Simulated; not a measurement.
# SiH4OF4: results and run times by method

SiH4OF4 has 10 atoms, and is taken here as neutral and with spin multiplicity 1. A geometry optimisation at the B3LYP/def2-SVP level (108 basis functions) finished in 96 s, on 2 threads of an Arm Neoverse V1. Every run below took under five minutes.

Neighbour distances at the start: Si–F 1.60 to 1.61 Å, Si–H 1.44 Å, F–H 0.91 Å, O–H 0.97 Å. No bond of normal length joins SiHF3, HF and H2O, which come within 1.93 Å. Geometry optimisation, computed with an electronic-structure code. Settings: def2-SVP (108 functions). B3LYP took 96 s on 2 threads of an Arm Neoverse V1. Result: energy −766.24278 hartree, dipole 3.62 D.

Neighbour distances at the start: Si–F 1.62 to 1.65 Å, Si–H 1.44 Å, F–H 0.96 Å, O–H 1.00 to 1.03 Å. No bond of normal length joins SiHF3, H2O and HF, which come within 1.44 Å. Geometry optimisation, computed with an electronic-structure code. Settings: STO-3G (38 functions); unrestricted. CAM-B3LYP took 4.2 min on 1 thread of an Arm Neoverse N1. Result: energy −756.11100 hartree, dipole 3.20 D.

The B3LYP/def2-SVP run was launched with `dft run input.yaml --threads 2 --pin off --max-ram 3072MiB --backend cpu --events-out ev --progress --plain --runs-dir out`.

Each time is the wall time of a single run on a shared host, where other jobs can slow it. The times of the program are those of a development build of December 2026. Unless noted, its times include a search for a lower state from other starts. Results belong to these settings; their convergence is not shown here.
